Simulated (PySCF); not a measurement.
# Timings for C6H7F3O3: ωB97X-D and HSE06

C6H7F3O3 (SMILES COC(=O)CC(=O)CC(F)(F)F) has 19 atoms, and is taken here as neutral and with spin multiplicity 1. A run at the HSE06/6-31G* level (182 basis functions) took 31 s in PySCF, on 1 thread of an Intel Xeon 6975P-C (Granite Rapids). Every run below took under a minute.

Neighbour distances: C–F 1.33 to 1.34 Å, C–O 1.19 to 1.43 Å, C–C 1.51 to 1.53 Å, C–H 1.09 Å. NMR calculation, run with PySCF 2.14.0 (with in-house routines). Settings: 6-31G* (182 functions); density fitting. ωB97X-D took 34 s on 1 thread of an Intel Xeon 6975P-C (Granite Rapids). Result: mean C shielding 93.6 ppm, mean H shielding 28.80 ppm, HOMO–LUMO gap 10.43 eV.

The geometry is the same as above. Single point, computed with PySCF 2.14.0 (with in-house routines). Settings: 6-31G* (182 functions); density fitting. HSE06 took 31 s on 1 thread of an Intel Xeon 6975P-C (Granite Rapids). Result: energy −757.33326 hartree, HOMO–LUMO gap 5.84 eV, dipole 3.29 D.

Times are wall-clock times, each measured once on a shared host, where other jobs can slow it. The results hold for the settings shown, and need not be converged.
